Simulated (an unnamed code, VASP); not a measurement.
# CePd3B: results and run times by method

The system is a crystal of composition CePd3B. A run at the r²SCAN level (5 atoms, 6×6×6 k mesh) finished in 1.9 min in VASP, with 1 MPI rank on an Intel Xeon Platinum 8559C (Emerald Rapids).

Cell: 5 atoms, space group Pm-3m, edges of 4.265 Å, angles of 90°, 15.52 Å³ per atom. Single point, computed with VASP 6.6.1. Settings: plane waves to 520 eV with PAW (B, Ce, Pd); a 6×6×6 k mesh; no spin polarisation. r²SCAN took 1.9 min with 1 MPI rank on an Intel Xeon Platinum 8559C (Emerald Rapids). Result: no gap, pressure 10.0 GPa.

The time of r²SCAN includes a first step with PBE, which took 24 s.

Another cell: 5 atoms, space group Pm-3m, edges of 4.217 Å, angles of 90°, 15.00 Å³ per atom. Single point with forces, stress, DOS, Bader charges, populations and fields on a grid, run with the unnamed code. Settings: plane waves to 420 eV with PAW; a 6×6×6 k mesh; no spin polarisation; started from an earlier run. PBE result: no gap, pressure 18.9 GPa.

Each step of the r²SCAN run was launched with `mpirun -np 1 vasp_std > vasp.out`.

Times are wall-clock times, each measured once on a host shared with other jobs, which makes it rough. The results hold for the settings shown, and need not be converged.
